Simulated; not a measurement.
The cost of calculations on C3H5NO

C3H5NO (SMILES NC1(O)C=C1) has 10 atoms, and is taken here as neutral and with spin multiplicity 1. A run at the CCSD(T)/def2-TZVPP level (225 basis functions) took 2.0 min, on 2 threads of an AMD EPYC 7B13 (Zen 3). Every run below took under five minutes.

Neighbour distances include: C–O 1.40 Å, C–N 1.44 Å, C–C 1.30 to 1.47 Å, O–H 0.96 Å. Single points, computed with an electronic-structure code. Each run used 2 threads of an AMD EPYC 7B13 (Zen 3).

Method        Basis                       Energy (hartree)  Correlation energy (hartree)  HOMO–LUMO gap (eV)  Dipole (D)  Wall time  Notes
LDA           def2-TZVPP (225 functions)  −245.24925        –                             4.06                –           1.4 s
BLYP-D4       def2-TZVPP (225 functions)  −247.24043        –                             4.21                –           2.4 s
B97M-V        def2-TZVPP (225 functions)  −247.27808        –                             4.93                –           8.0 s
r²SCAN-D4     def2-TZVPP (225 functions)  −247.17022        –                             4.69                1.71        4.9 s      also forces
CAM-B3LYP-D4  def2-TZVPP (225 functions)  −247.19777        –                             9.21                –           3.4 s
HSE06-D4      def2-TZVPP (225 functions)  −247.01642        –                             5.85                –           3.2 s
PBE0-D4       def2-TZVPP (225 functions)  −247.02976        –                             6.64                –           2.9 s
PBE-QIDH      def2-TZVPP (225 functions)  −246.98407        –                             –                   –           6.5 s      5 frozen orbitals
MP2           def2-QZVPP (435 functions)  −246.82813        −0.99289                      –                   –           24 s       5 frozen orbitals
RPA@PBE       def2-TZVPP (225 functions)  −247.22704        −1.45145                      –                   –           6.0 s      5 frozen orbitals
CCSD(T)       def2-TZVPP (225 functions)  −246.81419        −0.99033                      –                   –           2.0 min    5 frozen orbitals

At the same numerical settings on the same kind of machine, PBE-QIDH/def2-TZVPP took about 4.8 times as long as LDA/def2-TZVPP, RPA@PBE/def2-TZVPP about 4.5 times and CCSD(T)/def2-TZVPP about 89 times. No ratio to LDA/def2-TZVPP is drawn for r²SCAN-D4/def2-TZVPP or MP2/def2-QZVPP, since the runs differ in settings.

The CCSD(T)/def2-TZVPP run was launched with:
    dft run in.yaml --threads 2 --pin off --events-out ev --progress --plain --max-ram 4352MiB

Times are wall-clock times, each measured once on a host shared with other jobs, which makes it rough. The program was a development build of December 2026, and later builds may differ in speed. Unless noted, its times include a search for a lower state from other starts. The results hold for the settings shown, and need not be converged.
